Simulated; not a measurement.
# C2H7GeNSi at 3 levels of theory: results, times and hardware

C2H7GeNSi (SMILES C[SiH2][GeH2][C]#N) has 12 atoms, and is taken here as neutral and with spin multiplicity 1. A run at the CCSD(T)/def2-SVP level (127 basis functions) took 9.0 s, on 2 threads of an Intel Xeon 6975P-C (Granite Rapids). Every run below took under ten seconds.

Neighbour distances include: Ge–Si 2.40 Å, Ge–C 1.94 Å, Si–C 1.88 Å, C–N 1.16 Å. Single points, computed with an electronic-structure code. Hardware for each run: 2 threads of an Intel Xeon 6975P-C (Granite Rapids).

| Method | Basis | Energy (hartree) | Correlation energy (hartree) | Wall time | Notes |
| --- | --- | --- | --- | --- | --- |
| MP2 | def2-TZVPP (281 functions) | −2499.52977 | −0.89877 | 6.3 s | 17 frozen orbitals |
| CCSD(T) | def2-SVP (127 functions) | −2498.93677 | −0.82788 | 9.0 s | 17 frozen orbitals |

No cost ratio is given, since the runs differ in settings.

Another geometry was used too. Neighbour distances include: Ge–Si 2.36 Å, Ge–C 1.91 Å, Si–C 1.90 Å, C–N 1.15 Å. Single point, run with an electronic-structure code. Settings: def2-SVP (127 functions); no search from other starts. r²SCAN-D4 took 1.4 s on 2 threads of an Intel Xeon 6975P-C (Granite Rapids). Result: energy −2501.09382 hartree, HOMO–LUMO gap 6.88 eV.

The CCSD(T)/def2-SVP run was launched with `dft run input.yaml --threads 2 --pin off --max-ram 5220MiB --events-out events.jsonl --progress --plain --runs-dir runs`.

Each time is the wall time of a single run on a host shared with other jobs, which makes it rough. The times of the program are those of a development build of December 2026. Unless noted, its times include a search for a lower state from other starts. Results belong to these settings; their convergence is not shown here.
